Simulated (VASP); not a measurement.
# CmAg2: results and run times by method

The system is a crystal of composition CmAg2. A run at the r²SCAN level (3 atoms, 8×8×10 k mesh) needed 31 min in VASP, with 1 MPI rank on an Intel Xeon (Emerald Rapids).

Cell: 3 atoms, space group P6/mmm, edges of 4.825, 4.825 and 3.445 Å, angles of 90°, 90° and 120°, 23.15 Å³ per atom. Single points with forces, stress and populations, computed with VASP 6.6.1. Settings: an 8×8×10 k mesh; spin-polarised.

| Method | Basis | Gap (eV) | Pressure (GPa) | Net moment (μB) | Wall time | Hardware |
| --- | --- | --- | --- | --- | --- | --- |
| PBE | PAW (Ag, Cm), 500 eV | none | −2.1 | 1.18 | 16 min | 1 MPI rank, AMD EPYC (Zen 5) |
| r²SCAN | PAW (Ag, Cm), 800 eV | none | −2.4 | 1.24 | 31 min | 1 MPI rank, Intel Xeon (Emerald Rapids) |

No cost ratio is given, since the runs differ in hardware and settings. The time of r²SCAN includes a first step with PBE, which took 14 min.

Each step of the r²SCAN run was launched with `mpirun -np 1 vasp_std > vasp.out`.

Times are wall-clock times, each measured once on a shared host, where other jobs can slow it. Some runs may not have reached the lowest state. Results belong to these settings; their convergence is not shown here.
